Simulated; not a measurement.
# The cost of calculations on BSnH3F

BSnH3F (SMILES F[BH][SnH2]) has 6 atoms, and is taken here as neutral and with spin multiplicity 2. A run at the CCSD(T)/def2-TZVPP level (154 basis functions) took 6.8 min, on 8 threads of an Arm Neoverse N1. Every run below took under ten minutes.

Neighbour distances: B–Sn 2.45 Å, B–F 1.33 Å, Sn–H 1.75 to 1.84 Å, B–H 1.29 Å. The geometry need not be a minimum. Single points with forces, run with an electronic-structure code. Settings: def2-TZVPP (154 functions); unrestricted; core potential. Each run used 8 threads of an Arm Neoverse N1.

| Method | Energy (hartree) | Correlation energy (hartree) | Dipole (D) | Wall time | Notes |
| --- | --- | --- | --- | --- | --- |
| PBE-D4 | −340.67742 | – | 1.10 | 1.6 s |  |
| B97M-V | −340.79254 | – | 1.30 | 7.0 s |  |
| r²SCAN-D4 | −340.83988 | – | 1.11 | 3.6 s |  |
| LC-ωPBE | −340.76984 | – | 1.09 | 2.5 s |  |
| PBE0-D4 | −340.69039 | – | 1.10 | 2.0 s |  |
| ωB97M-V | −340.71927 | – | 1.14 | 6.5 s |  |
| CCSD(T) | −339.95043 | −0.69776 | – | 6.8 min | 6 frozen orbitals |

No ratio to PBE-D4 is drawn for the higher levels, because of different settings or searches for a lower state.

The CCSD(T) run was launched with `dft run in.yaml --threads 8 --pin off --events-out ev --progress --plain --max-ram 10444MiB`.

Times are wall-clock times, each measured once on a shared host, where other jobs can slow it. The times of the program are those of a development build of December 2026. Unless noted, its times include a search for a lower state from other starts. The results hold for the settings shown, and need not be converged.
